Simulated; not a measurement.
# Timings for C2H6BO: PBE, CCSD(T) and more

C2H6BO has 10 atoms, and is taken here with a charge of +1 and with spin multiplicity 1. A run at the CCSD(T)/def2-TZVPP level (208 basis functions) finished in 1.7 min, on 2 threads of an Intel Xeon at 2.5 GHz. Every run below took under five minutes.

Neighbour distances include: C–O 1.47 to 1.54 Å, B–O 1.39 Å, B–C 1.52 Å, C–H 1.08 to 1.09 Å. Single points, computed with an electronic-structure code. Settings: def2-TZVPP (208 functions). Each one ran with 2 threads of an Intel Xeon at 2.5 GHz.

| Method | Energy (hartree) | Correlation energy (hartree) | HOMO–LUMO gap (eV) | Wall time | Notes |
| --- | --- | --- | --- | --- | --- |
| PBE-D4 | −179.39751 | – | – | 4.5 s |  |
| r²SCAN-D4 | −179.52402 | – | – | 7.0 s |  |
| B3LYP-D4 | −179.64890 | – | – | 5.5 s |  |
| PBE0-D4 | −179.41621 | – | 8.51 | 5.5 s |  |
| ωB97M-V | −179.54814 | – | – | 13 s |  |
| CCSD(T) | −179.25547 | −0.71111 | – | 1.7 min | 4 frozen orbitals |

On like hardware and at like settings, r²SCAN-D4 took about 1.5 times as long as PBE-D4, ωB97M-V about 2.8 times and CCSD(T) about 23 times.

The CCSD(T) run was launched with `dft run in.yaml --threads 2 --pin off --events-out ev --progress --plain --max-ram 4352MiB`.

Times are wall-clock times, each measured once on a shared host, where other jobs can slow it. The times of the program are those of a development build of December 2026. Unless noted, its times include a search for a lower state from other starts. The results hold for the settings shown, and need not be converged.
